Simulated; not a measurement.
# GaSi2H4OF at 4 levels of theory: results, times and hardware

GaSi2H4OF has 9 atoms, and is taken here as neutral and with spin multiplicity 1. A run at the CCSD(T)/def2-SVP level (116 basis functions) finished in 11 s, on 2 threads of an Intel Xeon 6975P-C (Granite Rapids).

Neighbour distances include: Ga–O 1.81 Å, Si–Si 2.35 Å, Si–F 1.64 Å, Si–O 1.66 Å. Single points, run with an electronic-structure code. Each run used 2 threads of an Intel Xeon 6975P-C (Granite Rapids).
- PBE0 (def2-TZVPD, 256 functions; also forces): 7.5 s; energy −2680.87229 hartree, HOMO–LUMO gap 6.16 eV, dipole 3.11 D
- MP2 (def2-TZVPP, 250 functions; 21 frozen orbitals): 6.0 s; energy −2678.92286 hartree, correlation energy −0.92458 hartree
- CCSD(T) (def2-SVP, 116 functions; 21 frozen orbitals): 11 s; energy −2678.11281 hartree, correlation energy −0.80356 hartree

No ratio to PBE0/def2-TZVPD is drawn for MP2/def2-TZVPP or CCSD(T)/def2-SVP, since the runs differ in settings.

Another geometry was used too. Neighbour distances include: Ga–O 1.88 Å, Si–Si 2.32 Å, Si–F 1.69 Å, Si–O 1.60 Å. Single point, computed with an electronic-structure code. Settings: def2-SVP (116 functions); no search from other starts. r²SCAN-D4 took 1.4 s on 2 threads of an Intel Xeon 6975P-C (Granite Rapids). Result: energy −2680.72227 hartree, HOMO–LUMO gap 4.80 eV.

The CCSD(T)/def2-SVP run was launched with `dft run input.yaml --threads 2 --pin off --max-ram 4350MiB --events-out events.jsonl --progress --plain --runs-dir runs`.

Times are wall-clock times, each measured once on a shared host, where other jobs can slow it. The times of the program are those of a development build of December 2026. Unless noted, its times include a search for a lower state from other starts. Results belong to these settings; their convergence is not shown here.
